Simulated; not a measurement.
# The cost of calculations on C2H3F2NSi

C2H3F2NSi (SMILES CC1=N[Si]1(F)F) has 9 atoms, and is taken here as neutral and with spin multiplicity 1. A run at the CCSD(T)/def2-TZVPP level (239 basis functions) needed 4.6 min, on 4 threads of an Arm Neoverse N1. Every run below took under five minutes.

Neighbour distances include: Si–F 1.58 Å, Si–N 1.72 Å, Si–C 1.74 Å, C–N 1.31 Å. Single points, run with an electronic-structure code. Each one ran with 4 threads of an Arm Neoverse N1.

| Method | Basis | Energy (hartree) | Correlation energy (hartree) | HOMO–LUMO gap (eV) | Dipole (D) | Wall time | Notes |
| --- | --- | --- | --- | --- | --- | --- | --- |
| PBE-D4 | def2-TZVPP (239 functions) | −621.69241 | – | 3.52 | 2.45 | 3.8 s | also forces |
| r²SCAN-D4 | def2-TZVPP (239 functions) | −622.00988 | – | 3.97 | 2.50 | 8.0 s | also forces |
| B3LYP-D4 | def2-TZVPP (239 functions) | −622.21982 | – | 5.57 | 2.51 | 7.5 s | also forces |
| PBE0-D4 | def2-TZVPP (239 functions) | −621.72484 | – | 6.02 | – | 4.6 s |  |
| ωB97X-V | def2-TZVPP (239 functions) | −622.03466 | – | 10.81 | – | 12 s |  |
| B2PLYP | def2-TZVPP (239 functions) | −621.85895 | – | – | – | 9.0 s | 10 frozen orbitals |
| MP2 | def2-QZVPP (445 functions) | −621.22715 | −1.21312 | – | – | 33 s | 10 frozen orbitals |
| CCSD(T) | def2-TZVPP (239 functions) | −621.17235 | −1.18343 | – | – | 4.6 min | 10 frozen orbitals |

With matching settings and hardware, r²SCAN-D4/def2-TZVPP took about 2.1 times as long as PBE-D4/def2-TZVPP, and B3LYP-D4/def2-TZVPP about 2.0 times. No ratio to PBE-D4/def2-TZVPP is drawn for the other higher levels, since the runs differ in settings.

The CCSD(T)/def2-TZVPP run was launched with `dft run in.yaml --threads 4 --pin off --events-out ev --progress --plain --max-ram 10444MiB`.

Times are wall-clock times, each measured once on a host shared with other jobs, which makes it rough. The times of the program are those of a development build of December 2026. Unless noted, its times include a search for a lower state from other starts. The results hold for the settings shown, and need not be converged.
